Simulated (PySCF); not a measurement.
# C11H14BrN3O2 at 3 levels of theory: results, times and hardware

C11H14BrN3O2 (SMILES CN(C)C(=O)c1cc(Br)cc(C(=O)N(C)C)n1) has 31 atoms, and is taken here as neutral and with spin multiplicity 1. An NMR calculation at the B3LYP/pcSseg-1 level (383 basis functions) took 6.8 min in PySCF, on 1 thread of an AMD EPYC 9R14 (Zen 4). Every run below took under ten minutes.

Neighbour distances include: C–Br 1.90 Å, C–O 1.22 Å, C–N 1.32 to 1.45 Å, C–C 1.38 to 1.50 Å. NMR calculations, computed with PySCF 2.14.0 (with in-house routines). Settings: pcSseg-1 (383 functions); density fitting. Each one ran with 1 thread of an AMD EPYC 9R14 (Zen 4).

| Method | Mean C shielding (ppm) | Mean H shielding (ppm) | HOMO–LUMO gap (eV) | Wall time |
| --- | --- | --- | --- | --- |
| PBE | 71.8 | 27.48 | 3.27 | 7.3 min |
| B3LYP | 68.6 | 27.67 | 5.13 | 6.8 min |
| PBE0 | 74.6 | 27.55 | 5.52 | 8.6 min |

No ratio to PBE is drawn for B3LYP or PBE0, because of possibly different loads on the hosts. A busy host probably lengthened the runs of PBE, B3LYP and PBE0.

Times are wall-clock times, each measured once on a host shared with other jobs, which makes it rough. Results belong to these settings; their convergence is not shown here.
